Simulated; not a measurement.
# How long does r²SCAN take for Ru2C?

The system is a crystal of composition Ru2C. A run at the r²SCAN level (12 atoms, 6×6×6 k mesh) finished in 1.7 min, on 1 thread of an Intel Xeon Platinum 8259CL (Cascade Lake).

Cell: 12 atoms, space group Pbcn, edges of 4.935, 5.634 and 4.975 Å, angles of 90°, 11.53 Å³ per atom. Single points with forces and stress, computed with an electronic-structure code. Settings: a 6×6×6 k mesh; no spin polarisation. Each run used 1 thread of an Intel Xeon Platinum 8259CL (Cascade Lake).

| Method | Basis | Gap (eV) | Pressure (GPa) | Largest force (eV/Å) | Wall time | Notes |
| --- | --- | --- | --- | --- | --- | --- |
| PBE | PAW, 420 eV | none | 0.0 | 0.001 | 4.2 min | also bands on a path, DOS, populations and fields on a grid |
| r²SCAN | PAW, 500 eV | none | −4.3 | 0.072 | 1.7 min |  |

No cost ratio is given, since the runs differ in settings.

The r²SCAN run was launched with `dft run input.yaml --threads 1 --pin off --max-ram 2560MiB --backend cpu --events-out ev --progress --plain --runs-dir out`.

Each time is the wall time of a single run on a host shared with other jobs, which makes it rough. The times of the program are those of a development build of December 2026. The results hold for the settings shown, and need not be converged.
